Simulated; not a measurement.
# The cost of calculations on CH5B2F

CH5B2F has 9 atoms, and is taken here as neutral and with spin multiplicity 1. A run at the CCSD(T)/def2-TZVPP level (194 basis functions) finished in 63 s, on 2 threads of an Arm Neoverse V1.

Neighbour distances: C–F 1.39 Å, B–C 1.55 Å, C–H 1.12 Å, B–H 1.19 Å. Single points, run with an electronic-structure code. Settings: def2-TZVPP (194 functions). Hardware for each run: 2 threads of an Arm Neoverse V1.
- PBE-D4: 2.2 s; energy −190.43043 hartree
- r²SCAN-D4: 4.4 s; energy −190.56729 hartree
- B3LYP-D4: 3.2 s; energy −190.69844 hartree
- PBE0-D4: 3.1 s; energy −190.45325 hartree, HOMO–LUMO gap 6.84 eV
- ωB97M-V: 8.5 s; energy −190.59195 hartree
- CCSD(T) (4 frozen orbitals): 63 s; energy −190.29032 hartree, correlation energy −0.67760 hartree

At the same numerical settings on the same kind of machine, r²SCAN-D4 took about 2.0 times as long as PBE-D4, ωB97M-V about 3.9 times and CCSD(T) about 29 times.

The CCSD(T) run was launched with `dft run in.yaml --threads 2 --pin off --events-out ev --progress --plain --max-ram 4352MiB`.

Times are wall-clock times, each measured once on a host shared with other jobs, which makes it rough. The times of the program are those of a development build of December 2026. Unless noted, its times include a search for a lower state from other starts. The results hold for the settings shown, and need not be converged.
